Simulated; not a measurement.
# C2H6Sn2: results and run times by method

C2H6Sn2 (SMILES C=[CH][SnH]=[SnH2]) has 10 atoms, and is taken here as neutral and with spin multiplicity 1. A run at the r²SCAN-D4/def2-SVP level (110 basis functions) needed 2.0 s, on 2 threads of an Intel Xeon at 2.7 GHz. Every run below took under ten seconds.

Neighbour distances include: Sn–Sn 2.85 Å, Sn–C 2.22 Å, C–C 1.33 Å, Sn–H 1.79 to 1.83 Å. Single points, computed with an electronic-structure code. Each one ran with 2 threads of an Intel Xeon at 2.7 GHz.

| Method | Basis | Energy (hartree) | Wall time | Notes |
| --- | --- | --- | --- | --- |
| r²SCAN-D4 | def2-SVP (110 functions) | −508.38161 | 2.0 s | no search from other starts; core potential |
| HF | STO-3G (70 functions) | −12004.75283 | 1.8 s |  |

No cost ratio is given, since the runs differ in settings.

The r²SCAN-D4/def2-SVP run was launched with `dft run input.yaml --threads 2 --pin off --max-ram 4350MiB --events-out events.jsonl --progress --plain --runs-dir runs`.

Each time is the wall time of a single run on a shared host, where other jobs can slow it. The times of the program are those of a development build of December 2026. Unless noted, its times include a search for a lower state from other starts. The results hold for the settings shown, and need not be converged.
